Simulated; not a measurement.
# C3H9BFN at 2 levels of theory: results, times and hardware

C3H9BFN (SMILES NBCCCF) has 15 atoms, and is taken here as neutral and with spin multiplicity 1. A run at the r²SCAN-D4/def2-SVP level (129 basis functions) finished in 1.9 s, on 2 threads of an Intel Xeon at 2.7 GHz. Every run below took under ten seconds.

Neighbour distances include: C–F 1.38 Å, C–C 1.52 to 1.53 Å, B–N 1.38 Å, B–C 1.59 Å. Single points, computed with an electronic-structure code. Hardware for each run: 2 threads of an Intel Xeon at 2.7 GHz.
- r²SCAN-D4 (def2-SVP, 129 functions; no search from other starts): 1.9 s; energy −298.82928 hartree
- HF (STO-3G, 39 functions): 0.29 s; energy −293.66270 hartree

No cost ratio is given, since the runs differ in settings.

The r²SCAN-D4/def2-SVP run was launched with `dft run input.yaml --threads 2 --pin off --max-ram 4350MiB --events-out events.jsonl --progress --plain --runs-dir runs`.

Each time is the wall time of a single run on a host shared with other jobs, which makes it rough. The times of the program are those of a development build of December 2026. Unless noted, its times include a search for a lower state from other starts. The results hold for the settings shown, and need not be converged.
